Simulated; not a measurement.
# Timings for Au2S3: PBE and r²SCAN

The system is a crystal of composition Au2S3. A run at the r²SCAN level (5 atoms, 6×6×6 k mesh) needed 43 s, on 1 thread of an Arm Neoverse V1.

Cell: 5 atoms, space group Fmm2, edges of 6.672, 4.774 and 6.972 Å, angles of 66.2°, 40.9° and 72.9°, 26.59 Å³ per atom. Single points, computed with an electronic-structure code. Settings: a 6×6×6 k mesh; no spin polarisation. Each one ran with 1 thread of an Arm Neoverse V1.
- PBE (plane waves to 420 eV with PAW; started from an earlier run; also analysis of states): 25 s; gap 0.88 eV
- r²SCAN (plane waves to 500 eV with PAW; also forces and stress): 43 s; gap 1.07 eV, pressure −1.7 GPa, largest force 0.229 eV/Å

No ratio is drawn from the two times, since the runs differ in settings.

The r²SCAN run was launched with `dft run input.yaml --threads 1 --pin off --max-ram 2560MiB --backend cpu --events-out ev --progress --plain --runs-dir out`.

Each time is the wall time of a single run on a host shared with other jobs, which makes it rough. The program was a development build of December 2026, and later builds may differ in speed. Gaps are read on the k mesh, which can miss the band edges. The results hold for the settings shown, and need not be converged.
